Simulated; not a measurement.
The cost of calculations on SbO2F

The system is a crystal of composition SbO2F. A run at the HSE06 level (8 atoms, 4×4×4 k mesh) took 66 s, on 4 threads of an Intel Xeon 6975P-C (Granite Rapids). Every run below took under five minutes.

Cell: 8 atoms, space group Cc, edges of 5.025, 5.025 and 5.467 Å, angles of 119.1°, 119.1° and 61.9°, 12.54 Å³ per atom. Single points with forces, stress and bands on a path, run with an electronic-structure code. Settings: no spin polarisation. Each one ran with 4 threads of an Intel Xeon 6975P-C (Granite Rapids).

Method  Basis        k mesh  Gap (eV)  Pressure (GPa)  Largest force (eV/Å)  Wall time  Notes
PBE     PAW, 420 eV  6×6×6   1.68      8.2             0.405                 6.1 s      also fields on a grid
r²SCAN  PAW, 500 eV  6×6×6   2.19      0.0             0.001                 9.7 s      also fields on a grid
HSE06   PAW, 420 eV  4×4×4   3.26      −1.2            0.202                 66 s
PBE0    PAW, 420 eV  4×4×4   4.00      −1.3            0.205                 62 s

No ratio to PBE is drawn for r²SCAN, HSE06 or PBE0, since the runs differ in settings.

Starting cell: 8 atoms, space group Cc, edges of 5.045, 5.045 and 5.481 Å, angles of 119.2°, 119.2° and 62°, 12.66 Å³ per atom. Relaxation of cell and atoms, computed with an electronic-structure code. Further output: fields on a grid. Settings: plane waves to 500 eV with PAW; a 6×6×6 k mesh; no spin polarisation. r²SCAN+rVV10 took 95 s on 4 threads of an Arm Neoverse V1. Result: relaxed volume 12.25 Å³/atom, gap 2.25 eV.

The HSE06 run was launched with:
    dft run input.yaml --threads 4 --pin off --max-ram 5529MiB --backend cpu --events-out ev --progress --plain --runs-dir out

Times are wall-clock times, each measured once on a shared host, where other jobs can slow it. The times of the program are those of a development build of December 2026. Gaps are read on the k mesh, which can miss the band edges. The results hold for the settings shown, and need not be converged.
